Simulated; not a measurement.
# The cost of calculations on C4H6N2O2

C4H6N2O2 (SMILES C=C(N=CO)C(N)=O) has 14 atoms, and is taken here as neutral and with spin multiplicity 1. A run at the CCSD(T)/def2-SVP level (142 basis functions) took 2.1 min, on 2 threads of an AMD EPYC (Zen 3). Every run below took under five minutes.

Neighbour distances include: C–O 1.21 to 1.33 Å, C–N 1.27 to 1.40 Å, C–C 1.34 to 1.51 Å, O–H 0.97 Å. Single points, computed with an electronic-structure code. Each run used 2 threads of an AMD EPYC (Zen 3).
- MP2 (def2-TZVPP, 332 functions; 8 frozen orbitals): 38 s; energy −415.25154 hartree, correlation energy −1.50104 hartree
- CCSD(T) (def2-SVP, 142 functions; 8 frozen orbitals): 2.1 min; energy −414.56389 hartree, correlation energy −1.29674 hartree

No cost ratio is given, since the runs differ in settings.

Another geometry was used too. Neighbour distances include: C–O 1.21 to 1.33 Å, C–N 1.26 to 1.39 Å, C–C 1.34 to 1.50 Å, O–H 0.97 Å. Single point, computed with an electronic-structure code. Settings: def2-SVP (142 functions); no search from other starts. r²SCAN-D4 took 4.2 s on 2 threads of an AMD EPYC (Zen 3). Result: energy −415.44871 hartree, HOMO–LUMO gap 3.95 eV.

The CCSD(T)/def2-SVP run was launched with `dft run input.yaml --threads 2 --pin off --max-ram 5220MiB --events-out events.jsonl --progress --plain --runs-dir runs`.

Each time is the wall time of a single run on a shared host, where other jobs can slow it. The times of the program are those of a development build of December 2026. Unless noted, its times include a search for a lower state from other starts. The results hold for the settings shown, and need not be converged.
